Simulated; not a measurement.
# Timings for NaSi15C16: PBE, HSE06 and more

The system is a supercell of composition NaSi15C16 with a charge of −2 per cell. A run at the HSE06 level (32 atoms, 1×1×1 shifted k mesh) took 31 s, on one NVIDIA H100 GPU and 2 threads of an AMD EPYC 7R13 (Zen 3), building on an earlier run. Every run below took under a minute.

Cell: 32 atoms, edges of 7.586 Å, angles of 109.5°, 10.50 Å³ per atom. Single points with forces, run with an electronic-structure code. Settings: a 1×1×1 shifted k mesh; spin-polarised; total moment held. Each one ran with one NVIDIA H100 GPU and 2 threads of an AMD EPYC 7R13 (Zen 3).
- PBE (plane waves to 550 eV with PAW (an earlier set)): 8.2 s; gap 0.07 eV, largest force 0.075 eV/Å, net moment 1.00 μB
- r²SCAN (plane waves to 500 eV with PAW (an earlier set)): 8.0 s; gap 0.34 eV, largest force 0.177 eV/Å, net moment 1.00 μB
- HSE06 (plane waves to 420 eV with PAW (an earlier set); started from an earlier run; also populations, field gradients and analysis of states): 31 s; largest force 0.309 eV/Å

No ratio to PBE is drawn for r²SCAN or HSE06, since the runs differ in settings. At one k point in this cell, the results of HSE06 may be off.

Times are wall-clock times, each measured once on a shared host, where other jobs can slow it. Other jobs may have used the GPU too. The program was a development build of December 2026, and later builds may differ in speed. With spin, its times can include a search for a lower state. Gaps lie between the cell's highest filled and lowest empty level on the k mesh. The 1×1×1 mesh is coarse, and a denser one would cost more. The results hold for the settings shown, and need not be converged.
